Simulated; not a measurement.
# SiPH5OF at 4 levels of theory: results, times and hardware

SiPH5OF (SMILES F[SiH2]O[PH3+]) has 9 atoms, and is taken here with a charge of +1 and with spin multiplicity 1. A run at the CCSD(T)/def2-SVP level (89 basis functions) took 6.9 s, on 1 thread of an Intel Xeon Platinum 8259CL (Cascade Lake). Every run below took under a minute.

Neighbour distances include: Si–F 1.62 Å, P–O 1.56 Å, Si–O 1.74 Å, P–H 1.41 Å. Single points, computed with an electronic-structure code. Each run used 1 thread of an Intel Xeon Platinum 8259CL (Cascade Lake).
- PBE0 (def2-TZVPD, 211 functions; also forces): 13 s; energy −808.42329 hartree, HOMO–LUMO gap 8.04 eV
- MP2 (def2-TZVPP, 216 functions; 12 frozen orbitals): 7.8 s; energy −807.61774 hartree, correlation energy −0.74921 hartree
- CCSD(T) (def2-SVP, 89 functions; 12 frozen orbitals): 6.9 s; energy −807.03023 hartree, correlation energy −0.63113 hartree

No ratio to PBE0/def2-TZVPD is drawn for MP2/def2-TZVPP or CCSD(T)/def2-SVP, since the runs differ in settings.

Another geometry was used too. Neighbour distances include: Si–F 1.59 Å, P–O 1.53 Å, Si–O 1.74 Å, P–H 1.37 to 1.38 Å. Single point, computed with an electronic-structure code. Settings: def2-SVP (89 functions); no search from other starts. r²SCAN-D4 took 2.1 s on 1 thread of an Intel Xeon Platinum 8259CL (Cascade Lake). Result: energy −808.25715 hartree, HOMO–LUMO gap 6.82 eV.

The CCSD(T)/def2-SVP run was launched with `dft run input.yaml --threads 1 --pin off --max-ram 2610MiB --events-out events.jsonl --progress --plain --runs-dir runs`.

Times are wall-clock times, each measured once on a shared host, where other jobs can slow it. The times of the program are those of a development build of December 2026. Unless noted, its times include a search for a lower state from other starts. The results hold for the settings shown, and need not be converged.
